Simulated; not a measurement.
# The cost of calculations on C2H6GaNa

C2H6GaNa (SMILES C[CH2][GaH][Na]) has 10 atoms, and is taken here as neutral and with spin multiplicity 1. A run at the CCSD(T)/def2-SVP level (105 basis functions) took 23 s, on 1 thread of an Arm Neoverse V1. Every run below took under a minute.

Neighbour distances include: Na–Ga 2.81 Å, Ga–C 2.04 Å, C–C 1.53 Å, Ga–H 1.63 Å. Single points, computed with an electronic-structure code. Each one ran with 1 thread of an Arm Neoverse V1.

| Method | Basis | Energy (hartree) | Correlation energy (hartree) | HOMO–LUMO gap (eV) | Dipole (D) | Wall time | Notes |
| --- | --- | --- | --- | --- | --- | --- | --- |
| PBE0 | def2-TZVPD (217 functions) | −2166.52194 | – | 3.20 | 6.46 | 18 s | also forces |
| MP2 | def2-TZVPP (226 functions) | −2165.09590 | −0.76146 | – | – | 12 s | 12 frozen orbitals |
| CCSD(T) | def2-SVP (105 functions) | −2164.50601 | −0.56595 | – | – | 23 s | 12 frozen orbitals |

No ratio to PBE0/def2-TZVPD is drawn for MP2/def2-TZVPP or CCSD(T)/def2-SVP, since the runs differ in settings.

Another geometry was used too. Neighbour distances include: Na–Ga 2.69 Å, Ga–C 2.09 Å, C–C 1.53 Å, Ga–H 1.73 Å. Single point, run with an electronic-structure code. Settings: def2-SVP (105 functions); no search from other starts. r²SCAN-D4 took 4.8 s on 1 thread of an Arm Neoverse V1. Result: energy −2166.48671 hartree.

The CCSD(T)/def2-SVP run was launched with `dft run input.yaml --threads 1 --pin off --max-ram 2610MiB --events-out events.jsonl --progress --plain --runs-dir runs`.

Times are wall-clock times, each measured once on a shared host, where other jobs can slow it. The times of the program are those of a development build of December 2026. Unless noted, its times include a search for a lower state from other starts. Results belong to these settings; their convergence is not shown here.
